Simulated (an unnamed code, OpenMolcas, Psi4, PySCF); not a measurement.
# The cost of calculations on GeH2Cl

GeH2Cl (SMILES [Cl][GeH2]) has 4 atoms, and is taken here as neutral and with spin multiplicity 2. A run at the CCSD(T)/def2-TZVPP level (118 basis functions) finished in 2.0 min in the unnamed code, on 1 thread of an Arm Neoverse V2.

Neighbour distances: Ge–Cl 2.16 Å, Ge–H 1.55 Å. Single points, computed with the unnamed code. Settings: unrestricted.

| Method | Basis | Energy (hartree) | Correlation energy (hartree) | Wall time | Hardware | Notes |
| --- | --- | --- | --- | --- | --- | --- |
| BLYP | STO-3G (29 functions) | −2509.26559 | – | 2.2 s | 1 thread, Arm Neoverse V1 |  |
| PBE | STO-3G (29 functions) | −2508.83022 | – | 2.3 s | 1 thread, Arm Neoverse V1 |  |
| r²SCAN | STO-3G (29 functions) | −2509.48794 | – | 7.2 s | 1 thread, Arm Neoverse V1 |  |
| HF | STO-3G (29 functions) | −2507.50634 | – | 0.28 s | 1 thread, Arm Neoverse V1 |  |
| B3LYP | STO-3G (29 functions) | −2509.40710 | – | 2.6 s | 1 thread, Arm Neoverse V1 |  |
| HSE06 | STO-3G (29 functions) | −2509.06623 | – | 3.3 s | 1 thread, Arm Neoverse V1 |  |
| ωB97M-V | STO-3G (29 functions) | −2509.54006 | – | 35 s | 1 thread, Arm Neoverse V1 |  |
| B2PLYP | STO-3G (29 functions) | −2508.92772 | – | 2.6 s | 1 thread, Arm Neoverse V1 | 14 frozen orbitals |
| MP2 | STO-3G (29 functions) | −2507.53925 | −0.03292 | 0.30 s | 1 thread, Arm Neoverse V1 | 14 frozen orbitals |
| RPA@PBE | STO-3G (29 functions) | −2507.56639 | −0.12282 | 5.1 s | 1 thread, Arm Neoverse V1 | 14 frozen orbitals |
| CCSD(T) | STO-3G (29 functions) | −2507.55573 | −0.04939 | 0.50 s | 1 thread, Arm Neoverse V1 | 14 frozen orbitals |
| CCSD(T) | def2-TZVPP (118 functions) | −2536.52127 | −0.46838 | 2.0 min | 1 thread, Arm Neoverse V2 | 14 frozen orbitals |
| CCSDT | STO-3G (29 functions) | −2507.55601 | −0.04968 | 1.4 s | 1 thread, Arm Neoverse V1 | 14 frozen orbitals |
| CCSDT(Q) | STO-3G (29 functions) | −2507.55603 | −0.04969 | 2.2 s | 1 thread, Arm Neoverse V1 | 14 frozen orbitals |
| full CI | STO-3G (29 functions) | −2507.55602 | – | 3.3 s | 1 thread, Arm Neoverse V1 | 14 frozen orbitals |

No ratio to PBE/STO-3G is drawn for the higher levels, because of different hardware or settings or searches for a lower state. CCSDT(Q)/STO-3G lies 0.30 millihartree below CCSD(T)/STO-3G.

The geometry is the same as above. Single points, run with PySCF 2.14.0. Settings: STO-3G (29 functions); unrestricted. Each one ran with 1 thread of an Arm Neoverse V2.

| Method | Energy (hartree) | Correlation energy (hartree) | Dipole (D) | Notes |
| --- | --- | --- | --- | --- |
| PBE | −2508.83022 | – | 2.16 |  |
| r²SCAN | −2509.48796 | – | 2.38 |  |
| PBE0 | −2509.07706 | – | 2.56 |  |
| B2PLYP | −2508.92772 | – | – | 14 frozen orbitals |
| MP2 | −2507.53925 | −0.03292 | – | 14 frozen orbitals |
| CISD | −2507.55402 | −0.04769 | – | 14 frozen orbitals |
| CCSD(T) | −2507.55573 | −0.04939 | – | 14 frozen orbitals |
| CCSDT | −2507.55601 | −0.04968 | – | 14 frozen orbitals |

CCSDT lies 0.28 millihartree below CCSD(T).

The geometry is the same as above. Single points, computed with OpenMolcas 26.06. Settings: def2-TZVPP (118 functions); unrestricted. Hardware for each run: 1 thread of an Arm Neoverse V2.

| Method | Energy (hartree) | Dipole (D) | Notes |
| --- | --- | --- | --- |
| PBE | −2537.90524 | 1.58 | also forces |
| r²SCAN | −2538.37334 | 1.71 |  |
| HF | −2536.05289 | 2.07 | also forces |
| PBE0 | −2537.99799 | 1.77 | also forces |

On like hardware and at like settings, PBE0 took about as long as PBE. No ratio to PBE is drawn for r²SCAN, since the runs differ in settings.

The geometry is the same as above. Single points, run with Psi4 1.11. Settings: unrestricted.

| Method | Basis | Energy (hartree) | Correlation energy (hartree) | Dipole (D) | Hardware | Notes |
| --- | --- | --- | --- | --- | --- | --- |
| TPSS | def2-TZVP (97 functions) | −2538.40908 | – | 1.64 | 1 thread, Intel Xeon Platinum 8375C (Ice Lake) | also forces |
| ωB97M-V | def2-TZVPP (118 functions) | −2538.26570 | – | 1.83 | 1 thread, Intel Xeon 6975P-C (Granite Rapids) |  |
| B2PLYP | def2-TZVPP (118 functions) | −2537.91074 | – | – | 1 thread, Intel Xeon 6975P-C (Granite Rapids) | 14 frozen orbitals; density fitting for correlation |
| MP2 | 6-31G* (54 functions) | −2536.08102 | −0.35732 | – | 1 thread, Intel Xeon 6975P-C (Granite Rapids) | 14 frozen orbitals |
| MP3 | def2-TZVPP (118 functions) | −2536.49643 | −0.44354 | – | 1 thread, Intel Xeon 6975P-C (Granite Rapids) | 14 frozen orbitals |
| CCSD(T) | def2-SVP (60 functions) | −2536.00208 | −0.37485 | – | 1 thread, Intel Xeon Platinum 8259CL (Cascade Lake) | 14 frozen orbitals |

No ratio to TPSS/def2-TZVP is drawn for the higher levels, since the runs differ in hardware and settings.

The CCSD(T)/def2-TZVPP run was launched with `dft run molecule.yaml --threads 1 --pin off --max-ram 3480MiB --events-out events.jsonl --progress --plain --runs-dir runs`.

Times are wall-clock times, each measured once on a shared host, where other jobs can slow it. The unnamed code was a development build of December 2026, and later builds may differ in speed. Unless noted, its times include a search for a lower state from other starts. The results hold for the settings shown, and need not be converged.
